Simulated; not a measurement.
# The cost of calculations on ScCl3

The system is a crystal of composition ScCl3. A relaxation of cell and atoms at the r²SCAN+rVV10 level (8 atoms, 4×8×4 k mesh) took 2.1 min, on 4 threads of an Arm Neoverse V1. Every run below took under five minutes.

Starting cell: 8 atoms, space group P2_1/m, edges of 7.064, 3.312 and 8.811 Å, angles of 90°, 102.5° and 90°, 25.15 Å³ per atom. Relaxation of cell and atoms, computed with an electronic-structure code. Settings: plane waves to 500 eV with PAW; a 4×8×4 k mesh; no spin polarisation. r²SCAN+rVV10 took 2.1 min on 4 threads of an Arm Neoverse V1. Result: relaxed volume 23.60 Å³/atom, gap 3.35 eV.

Starting cell: 8 atoms, space group P2_1/m, edges of 5.647, 3.833 and 10.068 Å, angles of 90°, 96.8° and 90°, 27.05 Å³ per atom. Relaxation of cell and atoms, run with an electronic-structure code. Settings: plane waves to 420 eV with PAW; a 4×6×2 k mesh; no spin polarisation. PBEsol took 69 s on 4 threads of an Arm Neoverse V1. Result: relaxed volume 25.15 Å³/atom, gap 2.96 eV.

The r²SCAN+rVV10 run was launched with `dft run input.yaml --threads 4 --pin off --max-ram 4608MiB --backend cpu --events-out ev --progress --plain --runs-dir out`.

Times are wall-clock times, each measured once on a host shared with other jobs, which makes it rough. The times of the program are those of a development build of December 2026. Gaps are read on the k mesh, which can miss the band edges. Results belong to these settings; their convergence is not shown here.
